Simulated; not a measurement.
# How long does r²SCAN take for Ag2In?

The system is a crystal of composition Ag2In. A run at the r²SCAN level (3 atoms, 18×18×8 k mesh) finished in 2.3 min, on 1 thread of an Arm Neoverse V2. Every run below took under five minutes.

Cell: 3 atoms, space group P-3m1, edges of 3.123, 3.123 and 7.147 Å, angles of 90°, 90° and 120°, 20.13 Å³ per atom. Single points with forces and stress, computed with an electronic-structure code. Settings: no spin polarisation. Each run used 1 thread of an Arm Neoverse V2.
- PBE (plane waves to 420 eV with PAW; 6×6×4 mesh): 2.2 s; no gap, pressure 0.0 GPa, largest force 0.010 eV/Å
- r²SCAN (plane waves to 500 eV with PAW; 18×18×8 mesh; also bands on a path, DOS, Bader charges, populations and fields on a grid): 2.3 min; no gap, pressure −2.5 GPa, largest force 0.055 eV/Å

No ratio is drawn from the two times, since the runs differ in settings.

The r²SCAN run was launched with `dft run input.yaml --threads 1 --pin off --max-ram 3072MiB --backend cpu --events-out ev --progress --plain --runs-dir out`.

Times are wall-clock times, each measured once on a shared host, where other jobs can slow it. The program was a development build of December 2026, and later builds may differ in speed. The results hold for the settings shown, and need not be converged.
